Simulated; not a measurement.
Timings for C6H9F: HF and r²SCAN

C6H9F has 16 atoms, and is taken here as neutral and with spin multiplicity 1. A run at the r²SCAN-D4/def2-SVP level (143 basis functions) took 2.0 s, on 4 threads of an Arm Neoverse V1.

Neighbour distances: C–F 1.37 Å, C–C 1.50 to 1.88 Å, C–H 1.08 to 1.09 Å. Single points, computed with an electronic-structure code. Hardware for each run: 4 threads of an Arm Neoverse V1.

Method     Basis                     Energy (hartree)  Wall time  Notes
r²SCAN-D4  def2-SVP (143 functions)  −333.38957        2.0 s      no search from other starts
HF         STO-3G (44 functions)     −327.65643        0.18 s

No cost ratio is given, since the runs differ in settings.

The r²SCAN-D4/def2-SVP run was launched with:
    dft run input.yaml --threads 4 --pin off --max-ram 7830MiB --events-out events.jsonl --progress --plain --runs-dir runs

Each time is the wall time of a single run on a host shared with other jobs, which makes it rough. The program was a development build of December 2026, and later builds may differ in speed. Unless noted, its times include a search for a lower state from other starts. The results hold for the settings shown, and need not be converged.
